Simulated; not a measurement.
C4H9O: results and run times by method

C4H9O (SMILES [CH2]COCC) has 14 atoms, and is taken here as neutral and with spin multiplicity 2. A run at the CCSD(T)/def2-TZVPP level (281 basis functions) needed 13 s, on one NVIDIA H100 GPU and 2 threads of an AMD EPYC 7R13 (Zen 3). Every run below took under a minute.

Neighbour distances: C–O 1.41 Å, C–C 1.48 to 1.52 Å, C–H 1.08 to 1.10 Å. Single points, run with an electronic-structure code. Settings: unrestricted. Each one ran with one NVIDIA H100 GPU and 2 threads of an AMD EPYC 7R13 (Zen 3).

Method     Basis                       Energy (hartree)  Correlation energy (hartree)  Dipole (D)  Wall time  Notes
PBE-D4     def2-TZVPP (281 functions)  −232.77867        –                             1.05        5.5 s      also forces
r²SCAN-D4  def2-TZVPP (281 functions)  −232.94397        –                             1.13        6.5 s      also forces
B3LYP-D4   def2-TZVPP (281 functions)  −233.10085        –                             1.16        3.8 s      also forces
PBE0-D4    def2-TZVPP (281 functions)  −232.80707        –                             –           8.0 s
ωB97M-V    def2-TZVPP (281 functions)  −232.95741        –                             1.17        7.0 s      also forces
B2PLYP     def2-TZVPP (281 functions)  −232.87232        –                             –           7.0 s      5 frozen orbitals
MP2        def2-QZVPP (555 functions)  −232.57995        −0.96685                      –           7.0 s      5 frozen orbitals
CCSD(T)    def2-TZVPP (281 functions)  −232.59507        −0.99295                      –           13 s       5 frozen orbitals

No ratio to PBE-D4/def2-TZVPP is drawn for the higher levels, because of different settings or searches for a lower state. A busy host probably lengthened the runs of PBE-D4/def2-TZVPP, PBE0-D4/def2-TZVPP and B2PLYP/def2-TZVPP.

The CCSD(T)/def2-TZVPP run was launched with:
    dft run in.yaml --threads 2 --pin off --events-out ev --progress --plain --max-ram 32768MiB --backend cuda --devices 0, --max-vram 18GiB

Times are wall-clock times, each measured once on a shared host, where other jobs can slow it. Other jobs may have used the GPU too. The times of the program are those of a development build of December 2026. Unless noted, its times include a search for a lower state from other starts. The results hold for the settings shown, and need not be converged.
